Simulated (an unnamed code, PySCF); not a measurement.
# C4H5FN2: results and run times by method

C4H5FN2 (SMILES Cn1cnc(F)c1) has 12 atoms, and is taken here as neutral and with spin multiplicity 1.

Neighbour distances: C–F 1.33 Å, C–N 1.31 to 1.44 Å, C–C 1.37 Å, C–H 1.07 to 1.09 Å. Single points, run with the unnamed code. Each run used 2 threads of an Arm Neoverse V1.

| Method | Basis | Energy (hartree) | HOMO–LUMO gap (eV) | Wall time | Notes |
| --- | --- | --- | --- | --- | --- |
| r²SCAN-D4 | def2-SVP (123 functions) | −364.30165 | 5.28 | 2.6 s | no search from other starts |
| HF | STO-3G (40 functions) | −358.02173 | – | 0.22 s |  |

No ratio is drawn from the two times, since the runs differ in settings.

Neighbour distances: C–F 1.33 Å, C–N 1.31 to 1.44 Å, C–C 1.37 Å, C–H 1.07 to 1.09 Å. NMR calculation, computed with PySCF 2.14.0 (with in-house routines). Settings: pcSseg-1 (144 functions); density fitting; B97-2. Result: mean C shielding 78.1 ppm, mean H shielding 26.99 ppm, HOMO–LUMO gap 6.73 eV.

The r²SCAN-D4/def2-SVP run was launched with `dft run input.yaml --threads 2 --pin off --max-ram 5220MiB --events-out events.jsonl --progress --plain --runs-dir runs`.

Each time is the wall time of a single run on a host shared with other jobs, which makes it rough. The times of the unnamed code are those of a development build of December 2026. Unless noted, its times include a search for a lower state from other starts. Results belong to these settings; their convergence is not shown here.
